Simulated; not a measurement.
# Nb2SiO3 at 2 levels of theory: results, times and hardware

The system is a crystal of composition Nb2SiO3. A run at the r²SCAN level (6 atoms, 16×16×16 k mesh) finished in 38 s, on 1 thread of an AMD EPYC 9R45 (Zen 5). Every run below took under a minute.

Starting cell: 6 atoms, space group I4/mmm, edges of 7.235 Å, angles of 153.7°, 153.7° and 37.5°, 12.37 Å³ per atom. Relaxation of cell and atoms, run with an electronic-structure code. Settings: plane waves to 420 eV with PAW; a 5×5×5 k mesh; no spin polarisation. PBE took 20 s on 1 thread of an AMD EPYC 9R45 (Zen 5). Result: relaxed volume 10.91 Å³/atom, no gap.

Another cell: 6 atoms, space group I4/mmm, edges of 8.611 Å, angles of 161.4°, 161.4° and 26.5°, 10.86 Å³ per atom. Single point with forces and stress, computed with an electronic-structure code. Settings: plane waves to 500 eV with PAW; a 16×16×16 k mesh; no spin polarisation. r²SCAN took 38 s on 1 thread of an AMD EPYC 9R45 (Zen 5). Result: no gap, pressure −5.6 GPa, largest force 0.616 eV/Å.

The forces show that the atoms are well away from equilibrium.

The r²SCAN run was launched with `dft run input.yaml --threads 1 --pin off --max-ram 2560MiB --backend cpu --events-out ev --progress --plain --runs-dir out`.

Each time is the wall time of a single run on a host shared with other jobs, which makes it rough. The program was a development build of December 2026, and later builds may differ in speed. The 5×5×5 mesh is coarse, and a denser one would cost more. The results hold for the settings shown, and need not be converged.
